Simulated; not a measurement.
# The cost of calculations on InSiH3ClF

InSiH3ClF (SMILES F[SiH2][InH][Cl]) has 7 atoms, and is taken here as neutral and with spin multiplicity 3, which need not be its ground state. A run at the PBE0/def2-TZVPD level (212 basis functions) took 36 s, on 1 thread of an Intel Xeon at 2.7 GHz. Every run below took under a minute.

Neighbour distances include: In–Cl 2.38 Å, In–Si 2.57 Å, Si–F 1.63 Å, In–H 1.72 Å. Single point, computed with an electronic-structure code. Settings: def2-TZVPD (212 functions); unrestricted; core potential. PBE0 took 36 s on 1 thread of an Intel Xeon at 2.7 GHz. Result: energy −1041.13776 hartree.

Another geometry was used too. Neighbour distances include: In–Cl 2.32 Å, In–Si 2.60 Å, Si–F 1.61 Å, In–H 1.78 Å. Single point, computed with an electronic-structure code. Settings: def2-SVP (91 functions); unrestricted; no search from other starts; core potential. r²SCAN-D4 took 5.4 s on 1 thread of an Intel Xeon at 2.7 GHz. Result: energy −1041.08425 hartree.

The PBE0/def2-TZVPD run was launched with `dft run input.yaml --threads 1 --pin off --max-ram 2610MiB --events-out events.jsonl --progress --plain --runs-dir runs`.

Each time is the wall time of a single run on a host shared with other jobs, which makes it rough. The times of the program are those of a development build of December 2026. Unless noted, its times include a search for a lower state from other starts. The results hold for the settings shown, and need not be converged.
